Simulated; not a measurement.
MnZn15Si16P32 at 2 levels of theory: results, times and hardware

The system is a supercell of composition MnZn15Si16P32. A run at the HSE06 level (64 atoms, 1×1×1 shifted k mesh) took 55 s, on one NVIDIA GB300 GPU and 8 threads of an Arm Neoverse V2. Every run below took under a minute.

Cell: 64 atoms, edges of 10.705, 10.705 and 10.445 Å, angles of 90°, 18.70 Å³ per atom. Single point with forces, populations and analysis of states, run with an electronic-structure code. Settings: plane waves to 420 eV with PAW; a 1×1×1 shifted k mesh; spin-polarised; symmetry off. HSE06 took 55 s on one NVIDIA GB300 GPU and 8 threads of an Arm Neoverse V2. Result: largest force 0.737 eV/Å.

At one k point in this cell, the results of HSE06 may be off. The forces show that the atoms are well away from equilibrium.

Starting cell: 64 atoms, edges of 10.705, 10.705 and 10.445 Å, angles of 90°, 18.70 Å³ per atom. Its atoms' positions may differ from those above. Relaxation of the atoms, run with an electronic-structure code. Further output: populations. Settings: plane waves to 420 eV with PAW; a 1×1×1 shifted k mesh; spin-polarised; symmetry off. PBEsol took 13 s on one NVIDIA GB300 GPU and 8 threads of an Arm Neoverse V2. Result: gap 0.95 eV, net moment 5.00 μB.

The HSE06 run was launched with:
    dft run in.yaml --threads 8 --pin off --max-ram 118750MiB --runs-dir r --events-out ev --progress --plain --backend cuda --devices 0,

Times are wall-clock times, each measured once on a shared host, where other jobs can slow it. Other jobs may have used the GPU too. The times of the program are those of a development build of December 2026. With spin, its times can include a search for a lower state. Gaps lie between the cell's highest filled and lowest empty level on the k mesh. The results hold for the settings shown, and need not be converged.
